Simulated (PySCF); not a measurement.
The cost of calculations on C7H10F2

C7H10F2 (SMILES FC(F)C12CCC(C1)C2) has 19 atoms, and is taken here as neutral and with spin multiplicity 1. A run at the PBE0/def2-SVP level (176 basis functions) took 11 s in PySCF, on 1 thread of an Arm Neoverse V1. Every run below took under a minute.

Neighbour distances: C–F 1.36 Å, C–C 1.51 to 1.55 Å, C–H 1.09 to 1.10 Å. NMR calculation, run with PySCF 2.14.0 (with in-house routines). Settings: 6-31G* (146 functions); density fitting. B97-2 took 19 s on 1 thread of an Arm Neoverse V1. Result: mean C shielding 147.9 ppm, mean H shielding 30.34 ppm, HOMO–LUMO gap 10.97 eV.

The geometry is the same as above. Single point, run with PySCF 2.14.0 (with in-house routines). Settings: def2-SVP (176 functions); density fitting. PBE0 took 11 s on 1 thread of an Arm Neoverse V1. Result: energy −471.56428 hartree, HOMO–LUMO gap 10.55 eV, dipole 2.24 D.

Each time is the wall time of a single run on a shared host, where other jobs can slow it. Results belong to these settings; their convergence is not shown here.
